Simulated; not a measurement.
# What PBE and r²SCAN cost for Hf3B2

The system is a crystal of composition Hf3B2. A run at the r²SCAN level (5 atoms, 12×12×4 k mesh) needed 18 s, on 1 thread of an Intel Xeon 6975P-C (Granite Rapids). Every run below took under five minutes.

Cell: 5 atoms, space group P-6m2, edges of 3.163, 3.163 and 8.726 Å, angles of 90°, 90° and 120°, 15.12 Å³ per atom. Single points with forces and stress, run with an electronic-structure code. Settings: a 12×12×4 k mesh; no spin polarisation. Each one ran with 1 thread of an Intel Xeon 6975P-C (Granite Rapids).
- PBE (plane waves to 420 eV with PAW; also bands on a path, DOS, Bader charges, populations and fields on a grid): 72 s; no gap, pressure 0.0 GPa, largest force 0.002 eV/Å
- r²SCAN (plane waves to 500 eV with PAW): 18 s; no gap, pressure −1.4 GPa, largest force 0.030 eV/Å

No ratio is drawn from the two times, since the runs differ in settings.

The r²SCAN run was launched with `dft run input.yaml --threads 1 --pin off --max-ram 2560MiB --backend cpu --events-out ev --progress --plain --runs-dir out`.

Times are wall-clock times, each measured once on a shared host, where other jobs can slow it. The program was a development build of December 2026, and later builds may differ in speed. Results belong to these settings; their convergence is not shown here.
